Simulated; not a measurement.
# The cost of calculations on BH2OClF2

BH2OClF2 has 7 atoms, and is taken here as neutral and with spin multiplicity 1. A run at the CCSD(T)/def2-TZVPP level (194 basis functions) finished in 69 s, on 4 threads of an Intel Xeon at 2.5 GHz. Every run below took under five minutes.

Neighbour distances: B–Cl 1.83 Å, B–F 1.34 to 1.35 Å, B–O 1.71 Å, O–H 0.97 Å. The geometry need not be a minimum. Single points, run with an electronic-structure code. Each one ran with 4 threads of an Intel Xeon at 2.5 GHz.

| Method | Basis | Energy (hartree) | Correlation energy (hartree) | HOMO–LUMO gap (eV) | Wall time | Notes |
| --- | --- | --- | --- | --- | --- | --- |
| LDA | def2-TZVPP (194 functions) | −757.92140 | – | – | 1.4 s |  |
| PBE-D4 | def2-TZVPP (194 functions) | −760.99450 | – | – | 2.0 s |  |
| B97M-V | def2-TZVPP (194 functions) | −761.28578 | – | – | 7.0 s |  |
| r²SCAN-D4 | def2-TZVPP (194 functions) | −761.32821 | – | – | 3.8 s |  |
| HF | STO-3G (31 functions) | −750.19841 | – | – | 0.25 s |  |
| B3LYP-D4 | def2-TZVPP (194 functions) | −761.51450 | – | – | 3.2 s |  |
| PBE0-D4 | def2-TZVPP (194 functions) | −761.03717 | – | 8.50 | 3.3 s |  |
| ωB97M-V | def2-TZVPP (194 functions) | −761.38950 | – | – | 8.0 s |  |
| B2PLYP | def2-TZVPP (194 functions) | −761.18473 | – | – | 5.5 s | 9 frozen orbitals |
| MP2 | def2-QZVPP (358 functions) | −760.58117 | −1.14119 | – | 22 s | 9 frozen orbitals |
| RPA@PBE | def2-TZVPP (194 functions) | −760.95152 | −1.59539 | – | 4.8 s | 9 frozen orbitals |
| CCSD(T) | def2-TZVPP (194 functions) | −760.51555 | −1.10157 | – | 69 s | 9 frozen orbitals |

With matching settings and hardware, B2PLYP/def2-TZVPP took about 2.7 times as long as PBE-D4/def2-TZVPP, RPA@PBE/def2-TZVPP about 2.4 times and CCSD(T)/def2-TZVPP about 34 times. No ratio to PBE-D4/def2-TZVPP is drawn for MP2/def2-QZVPP, since the runs differ in settings.

The CCSD(T)/def2-TZVPP run was launched with `dft run in.yaml --threads 4 --pin off --events-out ev --progress --plain --max-ram 9574MiB`.

Each time is the wall time of a single run on a shared host, where other jobs can slow it. The times of the program are those of a development build of December 2026. Unless noted, its times include a search for a lower state from other starts. The results hold for the settings shown, and need not be converged.
